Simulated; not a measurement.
# NaBe: results and run times by method

NaBe has 2 atoms, and is taken here with a charge of +1 and with spin multiplicity 3, which need not be its ground state. A run at the full CI/cc-pCVTZ level (102 basis functions) took 4.8 s, on 1 thread of an Arm Neoverse V1. Every run below took under a minute.

No bond of normal length joins Be and Na, which come within 3.36 Å. Single points, run with an electronic-structure code. Hardware for each run: 1 thread of an AMD EPYC 7B13 (Zen 3).

| Method | Basis | Energy (hartree) | Correlation energy (hartree) | Wall time | Notes |
| --- | --- | --- | --- | --- | --- |
| PBE | cc-pVQZ (114 functions) | −176.54596 | – | 6.0 s | unrestricted |
| r²SCAN | cc-pVQZ (114 functions) | −176.65993 | – | 9.0 s | unrestricted |
| HF | cc-pVQZ (114 functions) | −176.21404 | – | 1.9 s | unrestricted |
| B3LYP | cc-pVQZ (114 functions) | −176.71134 | – | 2.9 s | unrestricted |
| PBE0 | cc-pVQZ (114 functions) | −176.56821 | – | 3.6 s | unrestricted |
| ωB97M-V | cc-pVQZ (114 functions) | −176.65973 | – | 18 s | unrestricted |
| PBE-QIDH | cc-pVQZ (114 functions) | −176.46967 | – | 5.5 s | 6 frozen orbitals; unrestricted |
| MP2 | def2-mTZVP (25 functions) | −176.19959 | −0.00097 | 0.30 s | 6 frozen orbitals; unrestricted |
| RPA@PBE | cc-pVQZ (114 functions) | −176.25607 | −0.05345 | 9.5 s | 6 frozen orbitals; unrestricted |
| SC-NEVPT2(2,6) | cc-pVDZ (32 functions) | −176.20899 | – | 3.0 s | frozen core; restricted open-shell; also forces |
| CCSD(T) | cc-pVQZ (114 functions) | −176.21865 | −0.00460 | 7.0 s | 6 frozen orbitals; unrestricted |
| CCSDT(Q) | pcseg-2 (34 functions) | −176.19721 | −0.00324 | 4.0 s | 6 frozen orbitals; unrestricted; also forces |

No ratio to PBE/cc-pVQZ is drawn for the higher levels, because of different settings or searches for a lower state.

Another geometry was used too. No bond of normal length joins Be and Na, which come within 11.32 Å. The geometry need not be a minimum. Single points, run with an electronic-structure code. Hardware for each run: 1 thread of an Arm Neoverse V1.

| Method | Basis | Energy (hartree) | Wall time | Notes |
| --- | --- | --- | --- | --- |
| PBE | cc-pVQZ (114 functions) | −176.53817 | 12 s | unrestricted |
| full CI | cc-pCVTZ (102 functions) | −176.19425 | 4.8 s | 6 frozen orbitals; restricted open-shell; no search from other starts |

No ratio is drawn from the two times, since the runs differ in settings.

The full CI/cc-pCVTZ run was launched with `dft run in.yaml --threads 1 --pin off --events-out ev --progress --plain --max-ram 2393MiB`.

Times are wall-clock times, each measured once on a shared host, where other jobs can slow it. The times of the program are those of a development build of December 2026. Unless noted, its times include a search for a lower state from other starts. Results belong to these settings; their convergence is not shown here.
